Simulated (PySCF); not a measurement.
# What CAM-B3LYP and PBE0 cost for N3H9

N3H9 (SMILES N.N.N) has 12 atoms, and is taken here as neutral and with spin multiplicity 1. An NMR calculation at the PBE0/pcSseg-2 level (234 basis functions) finished in 33 s in PySCF, on 1 thread of an Arm Neoverse N1. Every run below took under a minute.

Neighbour distances: N–H 1.01 to 1.02 Å. No bond of normal length joins NH3, NH3 and NH3, which come within 2.18 Å. NMR calculation with field gradients, run with PySCF 2.14.0 (with in-house routines). Settings: pcSseg-2 (234 functions); density fitting. PBE0 took 33 s on 1 thread of an Arm Neoverse N1. Result: mean H shielding 30.32 ppm, HOMO–LUMO gap 7.69 eV.

Another geometry was used too. Neighbour distances: N–H 1.02 to 1.03 Å. No bond of normal length joins NH3, NH3 and NH3, which come within 2.14 Å. TDDFT calculation with polarisability, run with PySCF 2.14.0 (with in-house routines). Settings: def2-SVPD (132 functions); density fitting. CAM-B3LYP (6 singlets and 2 triplets) took 8.2 s on 1 thread of an AMD EPYC 7R32. Result: lowest singlet excitation 6.79 eV, HOMO–LUMO gap 10.10 eV.

Each time is the wall time of a single run on a shared host, where other jobs can slow it. Results belong to these settings; their convergence is not shown here.
